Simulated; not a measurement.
The cost of calculations on C2H5Ge

C2H5Ge has 8 atoms, and is taken here with a charge of −1 and with spin multiplicity 1. A run at the r²SCAN-D4/def2-SVPD level (118 basis functions) finished in 1.9 s, on 2 threads of an Arm Neoverse V1.

Neighbour distances: C–C 1.20 Å, Ge–H 1.75 Å, C–H 1.05 to 1.06 Å. No bond of normal length joins C2H2, GeH, H and H, which come within 1.95 Å. Single points, computed with an electronic-structure code. Each one ran with 2 threads of an Arm Neoverse V1.

Method     Basis                      Energy (hartree)  Wall time  Notes
r²SCAN-D4  def2-SVPD (118 functions)  −2155.72228       1.9 s      no search from other starts
HF         STO-3G (33 functions)      −2129.03619       0.14 s

No ratio is drawn from the two times, since the runs differ in settings.

The r²SCAN-D4/def2-SVPD run was launched with:
    dft run input.yaml --threads 2 --pin off --max-ram 4350MiB --events-out events.jsonl --progress --plain --runs-dir runs

Each time is the wall time of a single run on a shared host, where other jobs can slow it. The program was a development build of December 2026, and later builds may differ in speed. Unless noted, its times include a search for a lower state from other starts. Results belong to these settings; their convergence is not shown here.
